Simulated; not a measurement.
Timings for NaYF4: PBEsol and r²SCAN

The system is a crystal of composition NaYF4. A relaxation of cell and atoms at the r²SCAN+rVV10 level (6 atoms, 8×8×8 k mesh) took 59 s, on 2 threads of an Arm Neoverse V2. Every run below took under five minutes.

Starting cell: 6 atoms, space group R-3m, edges of 6.688 Å, angles of 33.9°, 13.79 Å³ per atom. Relaxation of cell and atoms, run with an electronic-structure code. Settings: plane waves to 500 eV with PAW; an 8×8×8 k mesh; no spin polarisation. r²SCAN+rVV10 took 59 s on 2 threads of an Arm Neoverse V2. Result: relaxed volume 13.50 Å³/atom, gap 7.54 eV.

Starting cell: 6 atoms, space group R-3m, edges of 6.496 Å, angles of 34.3°, 12.93 Å³ per atom. Relaxation of cell and atoms, run with an electronic-structure code. Settings: plane waves to 420 eV with PAW; a 6×6×6 k mesh; no spin polarisation. PBEsol took 19 s on 2 threads of an Arm Neoverse V2. Result: relaxed volume 13.79 Å³/atom, gap 6.79 eV.

The r²SCAN+rVV10 run was launched with:
    dft run input.yaml --threads 2 --pin off --max-ram 2211MiB --backend cpu --events-out ev --progress --plain --runs-dir out

Times are wall-clock times, each measured once on a shared host, where other jobs can slow it. The program was a development build of December 2026, and later builds may differ in speed. Gaps are read on the k mesh, which can miss the band edges. The results hold for the settings shown, and need not be converged.
